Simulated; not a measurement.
# The cost of calculations on K8Ta8O25

The system is a supercell of composition K8Ta8O25 with a charge of −2 per cell. A run at the HSE06 level (41 atoms, 1×1×1 shifted k mesh) needed 86 s, on 7 threads of an Arm Neoverse V2.

Cell: 41 atoms, edges of 7.971 Å, angles of 90°, 12.35 Å³ per atom. Single points with forces, populations and analysis of states, run with an electronic-structure code. Settings: a 1×1×1 shifted k mesh; no spin polarisation; symmetry off.

| Method | Basis | Gap (eV) | Largest force (eV/Å) | Wall time | Hardware |
| --- | --- | --- | --- | --- | --- |
| PBE | PAW, 420 eV | 1.48 | 0.172 | 4.1 s | 1 × NVIDIA H100 + 2 threads, AMD EPYC 7R13 (Zen 3) |
| r²SCAN | PAW, 500 eV | 1.80 | 0.196 | 6.1 s | 1 × NVIDIA H100 + 2 threads, AMD EPYC 7R13 (Zen 3) |
| HSE06 | PAW, 420 eV | 2.86 | 0.378 | 86 s | 7 threads, Arm Neoverse V2 |

No ratio to PBE is drawn for r²SCAN or HSE06, since the runs differ in hardware or settings. From PBE to HSE06 the gap goes from 1.48 to 2.86 eV.

The HSE06 run was launched with `dft run in.yaml --threads 7 --pin off --max-ram 13300MiB --runs-dir r --events-out ev --progress --plain`.

Times are wall-clock times, each measured once on a host shared with other jobs, which makes it rough. Other jobs may have used the GPU too. The program was a development build of December 2026, and later builds may differ in speed. Gaps lie between the cell's highest filled and lowest empty level on the k mesh. The 1×1×1 mesh is coarse, and a denser one would cost more. Results belong to these settings; their convergence is not shown here.
